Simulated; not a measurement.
How long does PBE0 take for NbHO3?

NbHO3 has 5 atoms, and is taken here with a charge of −1 and with spin multiplicity 2. A run at the PBE0-D4/def2-TZVPD level (169 basis functions) finished in 4.4 s, on 2 threads of an Arm Neoverse V2, building on an earlier run. Every run below took under ten seconds.

Neighbour distances: Nb–O 1.72 to 1.93 Å, O–H 0.96 Å. Single points, computed with an electronic-structure code. Settings: def2-TZVPD (169 functions); unrestricted; no search from other starts; core potential; started from an earlier run. Each run used 2 threads of an Arm Neoverse V2.

Method     Energy (hartree)  Wall time
PBE-D4     −283.36925        3.1 s
r²SCAN-D4  −283.48963        7.0 s
PBE0-D4    −283.30345        4.4 s

No ratio to PBE-D4 is drawn for r²SCAN-D4 or PBE0-D4, because of a start from an earlier run. The highest filled level lies above zero in at least one run, where the extra charge is then held only by the finite basis.

The PBE0-D4 run was launched with:
    dft run in.yaml --threads 2 --pin off --events-out ev --progress --plain --max-ram 4352MiB

Each time is the wall time of a single run on a host shared with other jobs, which makes it rough. The program was a development build of December 2026, and later builds may differ in speed. Results belong to these settings; their convergence is not shown here.
